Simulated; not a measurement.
# What HF and r²SCAN cost for GeSiHSF

GeSiHSF (SMILES F[SiH]=[Ge]=[S]) has 5 atoms, and is taken here as neutral and with spin multiplicity 1. A run at the r²SCAN-D4/def2-SVP level (87 basis functions) needed 1.4 s, on 2 threads of an Arm Neoverse V2. Every run below took under ten seconds.

Neighbour distances: Ge–S 2.05 Å, Ge–Si 2.49 Å, Si–F 1.63 Å, Si–H 1.49 Å. Single points, run with an electronic-structure code. Hardware for each run: 2 threads of an Arm Neoverse V2.
- r²SCAN-D4 (def2-SVP, 87 functions; no search from other starts): 1.4 s; energy −2864.50583 hartree
- HF (STO-3G, 42 functions): 0.26 s; energy −2829.08588 hartree

No ratio is drawn from the two times, since the runs differ in settings.

The r²SCAN-D4/def2-SVP run was launched with `dft run input.yaml --threads 2 --pin off --max-ram 4350MiB --events-out events.jsonl --progress --plain --runs-dir runs`.

Times are wall-clock times, each measured once on a shared host, where other jobs can slow it. The times of the program are those of a development build of December 2026. Unless noted, its times include a search for a lower state from other starts. The results hold for the settings shown, and need not be converged.
